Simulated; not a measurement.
# C4HF3N2 at 2 levels of theory: results, times and hardware

C4HF3N2 (SMILES N#CC1=NC1C(F)(F)F) has 10 atoms, and is taken here as neutral and with spin multiplicity 1. A run at the r²SCAN-D4/def2-SVP level (131 basis functions) needed 1.8 s, on 4 threads of an Arm Neoverse V1. Every run below took under ten seconds.

Neighbour distances: C–F 1.34 Å, C–N 1.15 to 1.48 Å, C–C 1.38 to 1.51 Å, C–H 1.08 Å. Single points, run with an electronic-structure code. Hardware for each run: 4 threads of an Arm Neoverse V1.
- r²SCAN-D4 (def2-SVP, 131 functions; no search from other starts): 1.8 s; energy −561.26642 hartree
- HF (STO-3G, 46 functions): 0.20 s; energy −551.67608 hartree

No ratio is drawn from the two times, since the runs differ in settings.

The r²SCAN-D4/def2-SVP run was launched with `dft run input.yaml --threads 4 --pin off --max-ram 7830MiB --events-out events.jsonl --progress --plain --runs-dir runs`.

Times are wall-clock times, each measured once on a shared host, where other jobs can slow it. The times of the program are those of a development build of December 2026. Unless noted, its times include a search for a lower state from other starts. Results belong to these settings; their convergence is not shown here.
